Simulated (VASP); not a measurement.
## RbH3Pb: elastic constants with PBE

Crystal: RbH3Pb.

```
Rb Pb H
1.0
     4.65468    0.00000    0.00000
     0.00000    4.65468    0.00000
     0.00000    0.00000    4.65468
Rb Pb H
1 1 3
Direct
  0.00000 0.00000 0.00000
  0.50000 0.50000 0.50000
  0.50000 0.50000 0.00000
  0.50000 0.00000 0.50000
  0.00000 0.50000 0.50000
```

This cell differs from its parent crystal: elastic constants by finite strains in the unnamed code.

| Property | Result |
| --- | --- |
| Program | VASP 6.6.1 |
| Task | elastic constants |
| Functional | PBE |
| Potentials or basis | VASP PAW PBE potentials, release 64 (Rb_sv, Pb_d, H) |
| Cutoff | 600 eV |
| k mesh | 4 × 4 × 4 |
| Occupations | gaussian, width 0.01 eV |
| Spin | no spin polarisation |
| Dipole correction | no |
| Ions in elastic constants | relaxed |
| Further INCAR settings | ALGO = Normal; EDIFF = 1e-08; NBANDS = 21; IBRION = 6; POTIM = 0.015; NSW = 1; ISIF = 3 |

```json
{
  "Elastic constants C11, C12, C44": "64, 7, 7 GPa",
  "Voigt bulk modulus": "26 GPa",
  "Highest phonon frequency at Γ, LO-TO splitting left out": "268 cm⁻¹",
  "Most unstable mode": "1125i cm⁻¹"
}
```

Phonon frequencies in cm⁻¹ (negative: imaginary):
```csv
q point,frequencies
"(0.000, 0.000, 0.000)",-1125 -1125 -1125 0 0 0 51 51 51 64 64 64 268 268 268
```

Elastic tensor in Voigt notation (GPa, in the Cartesian axes of the cell as first typed):
```
64  7  7  0  0  0
 7 64  7  0  0  0
 7  7 64  0  0  0
 0  0  0  7  0  0
 0  0  0  0  7  0
 0  0  0  0  0  7
```

Clamped-ion elastic tensor (GPa):
```
64  7  7  0  0  0
 7 64  7  0  0  0
 7  7 64  0  0  0
 0  0  0  7  0  0
 0  0  0  0  7  0
 0  0  0  0  0  7
```

It took 8.2 min on 1 thread of Intel(R) Xeon(R) 6975P-C (Granite Rapids), on a shared host, peak memory 0.33 GiB.

On the elastic constants: the cell is under a pressure of 0.49 GPa, the mean of the first three numbers on the first "in kB" line of OUTCAR. VASP's IBRION = 6 tables leave the pressure out of the nine constants of the upper-left block (C11, C12, …, C33). This is a convention, and it matters only for a stressed cell: the moduli and the test of stability need the slopes of stress against strain, which include it. So 0.49 GPa was added to those nine, and the others, such as C44, are unchanged. That makes C11 64 GPa in place of 63, and the Voigt bulk modulus 26 GPa in place of 25.

Caveat: the cell differs from its parent crystal (elastic constants by finite strains in the unnamed code); some modes are imaginary.
